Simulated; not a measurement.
# TiTaAl6 at 2 levels of theory: results, times and hardware

The system is a crystal of composition TiTaAl6. A relaxation of cell and atoms at the r²SCAN level (8 atoms, 10×10×6 k mesh) needed 4.7 min, on 1 thread of an Arm Neoverse N1. Every run below took under five minutes.

Starting cell: 8 atoms, space group P4/mmm, edges of 3.824, 3.824 and 8.546 Å, angles of 90°, 15.62 Å³ per atom. Relaxations of cell and atoms, computed with an electronic-structure code. Settings: a 10×10×6 k mesh; no spin polarisation.

| Method | Basis | Relaxed volume (Å³/atom) | Gap (eV) | Wall time | Hardware |
| --- | --- | --- | --- | --- | --- |
| PBE | PAW, 420 eV | 15.94 | none | 1.8 min | 1 thread, Arm Neoverse V1 |
| r²SCAN | PAW, 500 eV | 15.65 | none | 4.7 min | 1 thread, Arm Neoverse N1 |

No cost ratio is given, since the runs differ in hardware and settings.

The r²SCAN run was launched with `dft run input.yaml --threads 1 --pin off --max-ram 2560MiB --backend cpu --events-out ev --progress --plain --runs-dir out`.

Times are wall-clock times, each measured once on a host shared with other jobs, which makes it rough. The program was a development build of December 2026, and later builds may differ in speed. The results hold for the settings shown, and need not be converged.
